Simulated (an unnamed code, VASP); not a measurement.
# KScBr4: results and run times by method

The system is a crystal of composition KScBr4. A relaxation of cell and atoms at the r²SCAN+rVV10 level (6 atoms, 4×4×4 k mesh) took 44 min in VASP, with 1 MPI rank on an AMD EPYC (Zen 5).

Starting cell: 6 atoms, space group P4/mmm, edges of 5.185, 5.185 and 8.591 Å, angles of 90°, 38.49 Å³ per atom. Relaxation of cell and atoms, run with VASP 6.6.1. Settings: plane waves to 550 eV with PAW (Br, K_sv, Sc_sv); a 4×4×4 k mesh; no spin polarisation. r²SCAN+rVV10 took 44 min with 1 MPI rank on an AMD EPYC (Zen 5). Result: relaxed volume 39.10 Å³/atom, gap 2.56 eV.

The time of r²SCAN+rVV10 includes a first relaxation with PBE, which took 11 min.

Starting cell: 6 atoms, space group P1, edges of 5.145, 5.220 and 8.574 Å, angles of 89.8°, 91.6° and 89.5°, 38.36 Å³ per atom. Relaxation of cell and atoms, computed with the unnamed code. Settings: plane waves to 420 eV with PAW; a 4×4×2 k mesh; no spin polarisation; PBEsol. Result: relaxed volume 35.64 Å³/atom, gap 2.08 eV.

Each step of the r²SCAN+rVV10 run was launched with `mpirun -np 1 vasp_std > vasp.out`.

Times are wall-clock times, each measured once on a shared host, where other jobs can slow it. The unnamed code was a development build of December 2026. Gaps are read on the k mesh, which can miss the band edges. Results belong to these settings; their convergence is not shown here.
